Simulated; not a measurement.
# Timings for CH3BeN: HF and r²SCAN

CH3BeN has 6 atoms, and is taken here as neutral and with spin multiplicity 1. A run at the r²SCAN-D4/def2-SVP level (52 basis functions) took 2.0 s, on 1 thread of an Arm Neoverse N1.

Neighbour distances include: C–N 1.29 Å, Be–N 1.58 Å, Be–C 1.95 Å, N–H 1.01 Å. Single points, run with an electronic-structure code. Hardware for each run: 1 thread of an Arm Neoverse N1.
- r²SCAN-D4 (def2-SVP, 52 functions; no search from other starts): 2.0 s; energy −109.17428 hartree, HOMO–LUMO gap 3.92 eV
- HF (STO-3G, 18 functions): 0.14 s; energy −107.23207 hartree

No cost ratio is given, since the runs differ in settings.

The r²SCAN-D4/def2-SVP run was launched with `dft run input.yaml --threads 1 --pin off --max-ram 2610MiB --events-out events.jsonl --progress --plain --runs-dir runs`.

Times are wall-clock times, each measured once on a host shared with other jobs, which makes it rough. The program was a development build of December 2026, and later builds may differ in speed. Unless noted, its times include a search for a lower state from other starts. The results hold for the settings shown, and need not be converged.
